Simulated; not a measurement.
The cost of calculations on CH5ClZn

CH5ClZn has 8 atoms, and is taken here as neutral and with spin multiplicity 1. A run at the CCSD(T)/def2-TZVPP level (207 basis functions) took 60 s, on 4 threads of an Arm Neoverse V1. Every run below took under five minutes.

Neighbour distances: Zn–Cl 2.10 Å, Zn–C 2.14 Å, Zn–H 1.61 to 1.76 Å, C–H 1.09 to 1.10 Å. The geometry comes from a search for a transition state. Single points, run with an electronic-structure code. Each run used 4 threads of an Arm Neoverse V1.

Method     Basis                       Energy (hartree)  Correlation energy (hartree)  HOMO–LUMO gap (eV)  Wall time  Notes
LDA        def2-TZVPP (207 functions)  −2275.91196       –                             –                   1.2 s
PBE-D4     def2-TZVPP (207 functions)  −2280.18259       –                             –                   1.8 s
B97M-V     def2-TZVPP (207 functions)  −2280.22302       –                             –                   8.0 s
r²SCAN-D4  def2-TZVPP (207 functions)  −2280.62935       –                             –                   4.1 s
HF         STO-3G (37 functions)       −2252.01536       –                             –                   0.50 s
B3LYP-D4   def2-TZVPP (207 functions)  −2280.77461       –                             –                   2.5 s
PBE0-D4    def2-TZVPP (207 functions)  −2280.24624       –                             6.27                3.0 s
ωB97M-V    def2-TZVPP (207 functions)  −2280.53450       –                             –                   7.5 s
PBE-QIDH   def2-TZVPP (207 functions)  −2279.90700       –                             –                   4.6 s      15 frozen orbitals
MP2        def2-QZVPP (377 functions)  −2279.09455       −0.99090                      –                   14 s       15 frozen orbitals
RPA@PBE    def2-TZVPP (207 functions)  −2279.33104       −1.34756                      –                   4.0 s      15 frozen orbitals
CCSD(T)    def2-TZVPP (207 functions)  −2278.98896       −0.94326                      –                   60 s       15 frozen orbitals

On like hardware and at like settings, PBE-QIDH/def2-TZVPP took about 2.5 times as long as PBE-D4/def2-TZVPP, RPA@PBE/def2-TZVPP about 2.2 times and CCSD(T)/def2-TZVPP about 33 times. No ratio to PBE-D4/def2-TZVPP is drawn for MP2/def2-QZVPP, since the runs differ in settings.

The CCSD(T)/def2-TZVPP run was launched with:
    dft run in.yaml --threads 4 --pin off --events-out ev --progress --plain --max-ram 9574MiB

Times are wall-clock times, each measured once on a host shared with other jobs, which makes it rough. The times of the program are those of a development build of December 2026. Unless noted, its times include a search for a lower state from other starts. Results belong to these settings; their convergence is not shown here.
